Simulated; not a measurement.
# How long does MP2 take for C12H10S2?

C12H10S2 (SMILES [H]C=Cc1ccc(C=Cc2cccs2)s1) has 24 atoms, and is taken here as neutral and with spin multiplicity 1. A run at the MP2/def2-SVP level (254 basis functions) needed 7.0 s, on 4 threads of an Intel Xeon 6975P-C (Granite Rapids), building on an earlier run. Every run below took under a minute.

Neighbour distances: C–S 1.72 to 1.75 Å, C–C 1.35 to 1.45 Å, C–H 1.09 to 1.10 Å. Single points, run with an electronic-structure code. Settings: no search from other starts. Each run used 4 threads of an Intel Xeon 6975P-C (Granite Rapids).

| Method | Basis | Energy (hartree) | Correlation energy (hartree) | HOMO–LUMO gap (eV) | Dipole (D) | Wall time | Notes |
| --- | --- | --- | --- | --- | --- | --- | --- |
| PBE-D4 | def2-TZVP (506 functions) | −1258.92799 | – | 2.03 | – | 5.5 s | started from an earlier run |
| r²SCAN-D4 | def2-TZVP (506 functions) | −1259.51873 | – | 2.18 | 1.22 | 11 s | started from an earlier run; also forces |
| HF | STO-3G (88 functions) | −1240.93272 | – | 9.14 | – | 0.50 s |  |
| B3LYP-D4 | def2-TZVP (506 functions) | −1259.91368 | – | 3.12 | – | 14 s | started from an earlier run |
| PBE0-D4 | def2-TZVP (506 functions) | −1259.01935 | – | 3.43 | 1.16 | 22 s | started from an earlier run; also forces |
| r²SCAN0-D4 | def2-TZVP (506 functions) | −1259.44887 | – | 3.53 | – | 17 s | started from an earlier run |
| MP2 | def2-SVP (254 functions) | −1256.47510 | −1.83936 | – | – | 7.0 s | 22 frozen orbitals; started from an earlier run |

No ratio to PBE-D4/def2-TZVP is drawn for the higher levels, because of different settings or a start from an earlier run.

The MP2/def2-SVP run was launched with `dft run in.yaml --threads 4 --pin off --events-out ev --progress --plain --max-ram 6963MiB`.

Times are wall-clock times, each measured once on a host shared with other jobs, which makes it rough. The program was a development build of December 2026, and later builds may differ in speed. Results belong to these settings; their convergence is not shown here.
